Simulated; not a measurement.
# Timings for C3H3BClNS: r²SCAN and PBE0

C3H3BClNS (SMILES Bc1scnc1Cl) has 10 atoms, and is taken here as neutral and with spin multiplicity 3, which need not be its ground state. A run at the PBE0/def2-SVPD level (178 basis functions) took 11 s, on 2 threads of an Intel Xeon at 2.7 GHz.

Neighbour distances include: C–Cl 1.71 Å, C–S 1.71 to 1.74 Å, C–N 1.31 to 1.35 Å, C–C 1.40 Å. Single point, computed with an electronic-structure code. Settings: def2-SVPD (178 functions); unrestricted. PBE0 took 11 s on 2 threads of an Intel Xeon at 2.7 GHz. Result: energy −1053.07366 hartree.

Another geometry was used too. Neighbour distances include: C–Cl 1.69 Å, C–S 1.72 to 1.75 Å, C–N 1.29 to 1.35 Å, C–C 1.39 Å. Single point, run with an electronic-structure code. Settings: def2-SVP (121 functions); unrestricted; no search from other starts. r²SCAN-D4 took 5.1 s on 2 threads of an Intel Xeon at 2.7 GHz. Result: energy −1053.40982 hartree.

The PBE0/def2-SVPD run was launched with `dft run input.yaml --threads 2 --pin off --max-ram 5220MiB --events-out events.jsonl --progress --plain --runs-dir runs`.

Each time is the wall time of a single run on a shared host, where other jobs can slow it. The program was a development build of December 2026, and later builds may differ in speed. Unless noted, its times include a search for a lower state from other starts. Results belong to these settings; their convergence is not shown here.
